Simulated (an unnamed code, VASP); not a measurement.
YbBi2O4Cl at 2 levels of theory: results, times and hardware

The system is a periodic cell of composition YbBi2O4Cl. A run at the r²SCAN+U level (8 atoms, 5×5×2 shifted k mesh) needed 7.2 min in the unnamed code, on 1 thread of an Intel Xeon Platinum 8559C (Emerald Rapids).

Cell: 8 atoms, space group P1, edges of 3.799, 3.940 and 8.932 Å, angles of 90.1°, 91.4° and 91.2°, 16.70 Å³ per atom. Single point with forces, stress and populations, computed with VASP 6.6.1. Settings: plane waves to 520 eV with PAW (Bi_d, Cl, O, Yb); a 5×5×2 shifted k mesh; spin-polarised; PBEsol+U (U = 3.76 eV on Yb). Result: gap 0.54 eV, pressure 2.0 GPa, largest force 5.269 eV/Å, net moment 0.96 μB.

The forces show that the atoms are well away from equilibrium.

The cell is the same as above. Single point with forces, stress and fields on a grid, computed with the unnamed code. Settings: plane waves to 500 eV with PAW; a 5×5×2 shifted k mesh; spin-polarised. r²SCAN+U (U = 3.76 eV on Yb) took 7.2 min on 1 thread of an Intel Xeon Platinum 8559C (Emerald Rapids). Result: pressure 2.4 GPa, largest force 5.301 eV/Å, net moment 1.00 μB.

The forces show that the atoms are well away from equilibrium.

The r²SCAN+U run was launched with:
    dft run input.yaml --threads 1 --pin off --max-ram 2560MiB --backend cpu --events-out ev --progress --plain --runs-dir out

Each time is the wall time of a single run on a shared host, where other jobs can slow it. The times of the unnamed code are those of a development build of December 2026. With spin, its times can include a search for a lower state. Gaps are read on the k mesh, which can miss the band edges. Results belong to these settings; their convergence is not shown here.
